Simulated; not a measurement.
# How long does PBE0 take for BNH2IF?

BNH2IF (SMILES NB(F)I) has 6 atoms, and is taken here as neutral and with spin multiplicity 3, which need not be its ground state. A run at the PBE0/def2-TZVPD level (191 basis functions) needed 4.9 min, on 1 thread of an Intel Xeon at 2.5 GHz (Skylake/Cascade Lake). Every run below took under ten minutes.

Neighbour distances: B–I 2.17 Å, B–F 1.33 Å, B–N 1.39 Å, N–H 1.01 Å. Single point, computed with an electronic-structure code. Settings: def2-TZVPD (191 functions); unrestricted; core potential. PBE0 took 4.9 min on 1 thread of an Intel Xeon at 2.5 GHz (Skylake/Cascade Lake). Result: energy −478.17885 hartree.

Another geometry was used too. Neighbour distances: B–I 2.12 Å, B–F 1.32 Å, B–N 1.38 Å, N–H 1.01 Å. Single point, computed with an electronic-structure code. Settings: def2-SVP (78 functions); unrestricted; no search from other starts; core potential. r²SCAN-D4 took 6.0 s on 1 thread of an Intel Xeon at 2.5 GHz (Skylake/Cascade Lake). Result: energy −478.14243 hartree.

The PBE0/def2-TZVPD run was launched with `dft run input.yaml --threads 1 --pin off --max-ram 2610MiB --events-out events.jsonl --progress --plain --runs-dir runs`.

Times are wall-clock times, each measured once on a host shared with other jobs, which makes it rough. The program was a development build of December 2026, and later builds may differ in speed. Unless noted, its times include a search for a lower state from other starts. The results hold for the settings shown, and need not be converged.
